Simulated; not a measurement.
# The cost of calculations on Al32N32O

The system is a supercell of composition Al32N32O with a charge of −1 per cell. A run at the HSE06 level (65 atoms, 1×1×1 shifted k mesh) finished in 3.8 min, on 7 threads of an Arm Neoverse V2. Every run below took under five minutes.

Cell: 65 atoms, edges of 8.755 Å, angles of 90°, 10.33 Å³ per atom. Single point with forces, populations and analysis of states, run with an electronic-structure code. Settings: plane waves to 420 eV with PAW; a 1×1×1 shifted k mesh; spin-polarised; symmetry off. HSE06 took 3.8 min on 7 threads of an Arm Neoverse V2. Result: gap 1.72 eV, largest force 0.224 eV/Å, net moment 1.00 μB.

At one k point in this cell, the results of HSE06 may be off.

Starting cell: 65 atoms, edges of 8.755 Å, angles of 90°, 10.33 Å³ per atom. Its atoms' positions may differ from those above. Relaxation of the atoms, run with an electronic-structure code. Further output: populations. Settings: plane waves to 420 eV with PAW; a 1×1×1 shifted k mesh; spin-polarised; symmetry off. PBEsol took 67 s on 7 threads of an Arm Neoverse V2. Result: gap 0.39 eV, net moment 1.00 μB.

The HSE06 run was launched with `dft run in.yaml --threads 7 --pin off --max-ram 13300MiB --runs-dir r --events-out ev --progress --plain`.

Each time is the wall time of a single run on a host shared with other jobs, which makes it rough. The times of the program are those of a development build of December 2026. With spin, its times can include a search for a lower state. Gaps lie between the cell's highest filled and lowest empty level on the k mesh. The 1×1×1 mesh is coarse, and a denser one would cost more. Results belong to these settings; their convergence is not shown here.
